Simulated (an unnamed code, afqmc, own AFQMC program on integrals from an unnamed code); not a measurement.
# BNH at 16 levels of theory: results, times and hardware

BNH has 3 atoms, and is taken here with a charge of +1 and with spin multiplicity 3, which need not be its ground state. A run at the CCSD(T)/def2-QZVPP level (144 basis functions) needed 7.0 s in the unnamed code, on 4 threads of an Arm Neoverse V2.

Neighbour distances: B–N 1.31 Å, B–H 1.17 Å. Single points, computed with the unnamed code.

| Method | Basis | Energy (hartree) | Correlation energy (hartree) | Wall time | Hardware | Notes |
| --- | --- | --- | --- | --- | --- | --- |
| PBE | 6-31G (20 functions) | −79.52846 | – | 0.87 s | 1 thread, Arm Neoverse V1 | unrestricted |
| revPBE | 6-31G (20 functions) | −79.62160 | – | 0.87 s | 1 thread, Arm Neoverse V1 | unrestricted |
| r²SCAN | 6-31G (20 functions) | −79.58856 | – | 2.6 s | 1 thread, Arm Neoverse V1 | unrestricted |
| HF | 6-31G (20 functions) | −79.24152 | – | 0.15 s | 1 thread, Arm Neoverse V1 | unrestricted |
| HSE06 | 6-31G (20 functions) | −79.53511 | – | 0.60 s | 1 thread, Arm Neoverse V1 | unrestricted |
| PBE0 | 6-31G (20 functions) | −79.53954 | – | 0.45 s | 1 thread, Arm Neoverse V1 | unrestricted |
| ωB97M-V | 6-31G (20 functions) | −79.61701 | – | 1.7 s | 1 thread, Arm Neoverse V1 | unrestricted |
| B2PLYP | 6-31G (20 functions) | −79.54279 | – | 0.51 s | 1 thread, Arm Neoverse V1 | 2 frozen orbitals; unrestricted |
| MP2 | def2-SVP (33 functions) | −79.36415 | −0.15192 | 0.42 s | 1 thread, Arm Neoverse V1 | no frozen orbitals; restricted open-shell |
| RPA@PBE | 6-31G (20 functions) | −79.42794 | −0.19900 | 1.3 s | 1 thread, Arm Neoverse V1 | 2 frozen orbitals; unrestricted |
| SC-NEVPT2(4,4) | def2-SVP (33 functions) | −79.35753 | – | 0.69 s | 1 thread, Arm Neoverse V1 | frozen core; restricted open-shell |
| CCSD(T) | 6-31G (20 functions) | −79.34888 | −0.10735 | 0.57 s | 1 thread, Arm Neoverse V1 | 2 frozen orbitals; unrestricted |
| CCSD(T) | def2-TZVPP (76 functions) | −79.52814 | −0.21360 | 9.0 s | 1 × NVIDIA H100 + 1 thread, AMD EPYC 7R13 (Zen 3) | 2 frozen orbitals; unrestricted |
| CCSD(T) | def2-QZVPP (144 functions) | −79.54505 | −0.22701 | 7.0 s | 4 threads, Arm Neoverse V2 | 2 frozen orbitals; unrestricted |
| CCSDT(Q) | 6-31G (20 functions) | −79.34963 | −0.10810 | 2.3 s | 1 thread, Arm Neoverse V1 | 2 frozen orbitals; unrestricted |
| CCSDTQ | 6-31G (20 functions) | −79.34963 | −0.10810 | 20 s | 1 thread, Arm Neoverse V1 | 2 frozen orbitals; unrestricted |
| full CI | 6-31G (20 functions) | −79.34960 | – | 14 s | 1 thread, Arm Neoverse V1 | 2 frozen orbitals; restricted open-shell |

No ratio to PBE/6-31G is drawn for the higher levels, because of different hardware or settings or searches for a lower state. CCSDTQ/6-31G lies 0.75 millihartree below CCSD(T)/6-31G.

The geometry is the same as above. Single point, run with afqmc (an in-house AFQMC program). Settings: cc-pVDZ (33 functions); unrestricted; 8 correlated electrons; integrals made beforehand; AFQMC/CISD (phaseless, with the CISD trial state; statistical error 0.06 millihartree) on one NVIDIA H100 GPU and 2 threads of an AMD EPYC 7R13 (Zen 3). Result: energy −79.46696 hartree.

The CCSD(T)/def2-QZVPP run was launched with `dft run in.yaml --threads 4 --pin off --events-out ev --progress --plain --max-ram 9574MiB`.

Each time is the wall time of a single run on a shared host, where other jobs can slow it. Other jobs may have used the GPU too. The times of the unnamed code are those of a development build of December 2026. Unless noted, its times include a search for a lower state from other starts. Results belong to these settings; their convergence is not shown here.
